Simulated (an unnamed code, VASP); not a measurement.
# Timings for Ru2C: r²SCAN

The system is a crystal of composition Ru2C. A run at the r²SCAN level (6 atoms, 12×12×4 k mesh) took 20 s in the unnamed code, on 1 thread of an Intel Xeon Platinum 8259CL (Cascade Lake).

Starting cell: 6 atoms, space group P6_3/mmc, edges of 4.163, 4.163 and 5.173 Å, angles of 90°, 90° and 120°, 12.94 Å³ per atom. Relaxation of cell and atoms, computed with VASP 6.6.1. Settings: plane waves to 600 eV with PAW (C, Ru_pv); a 6×6×4 k mesh; no spin polarisation; PBE. Result: relaxed volume 12.41 Å³/atom, no gap.

Another cell: 6 atoms, space group P6_3/mmc, edges of 2.786, 2.786 and 9.983 Å, angles of 90°, 90° and 120°, 11.19 Å³ per atom. Single point with forces and stress, computed with the unnamed code. Settings: plane waves to 500 eV with PAW; a 12×12×4 k mesh; no spin polarisation. r²SCAN took 20 s on 1 thread of an Intel Xeon Platinum 8259CL (Cascade Lake). Result: no gap, pressure −4.7 GPa, largest force 0.073 eV/Å.

The r²SCAN run was launched with `dft run input.yaml --threads 1 --pin off --max-ram 2560MiB --backend cpu --events-out ev --progress --plain --runs-dir out`.

Each time is the wall time of a single run on a shared host, where other jobs can slow it. The times of the unnamed code are those of a development build of December 2026. Results belong to these settings; their convergence is not shown here.
